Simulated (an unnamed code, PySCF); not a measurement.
# C3H4F3 at 2 levels of theory: results, times and hardware

C3H4F3 (SMILES FCC[C](F)F) has 10 atoms, and is taken here as neutral and with spin multiplicity 2. A run at the PBE0/def2-SVPD level (161 basis functions) needed 3.6 s in the unnamed code, on 2 threads of an Intel Xeon Platinum 8488C (Sapphire Rapids).

Neighbour distances: C–F 1.32 to 1.37 Å, C–C 1.49 to 1.51 Å, C–H 1.10 to 1.11 Å. Single point, run with PySCF 2.14.0 (with in-house routines). Settings: def2-TZVP (210 functions); unrestricted; density fitting; M06-2X. Result: energy −416.20849 hartree, dipole 0.39 D.

Another geometry was used too. Neighbour distances: C–F 1.25 to 1.35 Å, C–C 1.44 to 1.59 Å, C–H 1.10 Å. Single point, computed with the unnamed code. Settings: def2-SVPD (161 functions); unrestricted; no search from other starts. PBE0 took 3.6 s on 2 threads of an Intel Xeon Platinum 8488C (Sapphire Rapids). Result: energy −415.45450 hartree.

The PBE0/def2-SVPD run was launched with `dft run input.yaml --threads 2 --pin off --max-ram 4350MiB --events-out events.jsonl --progress --plain --runs-dir runs`.

Each time is the wall time of a single run on a host shared with other jobs, which makes it rough. The unnamed code was a development build of December 2026, and later builds may differ in speed. Results belong to these settings; their convergence is not shown here.
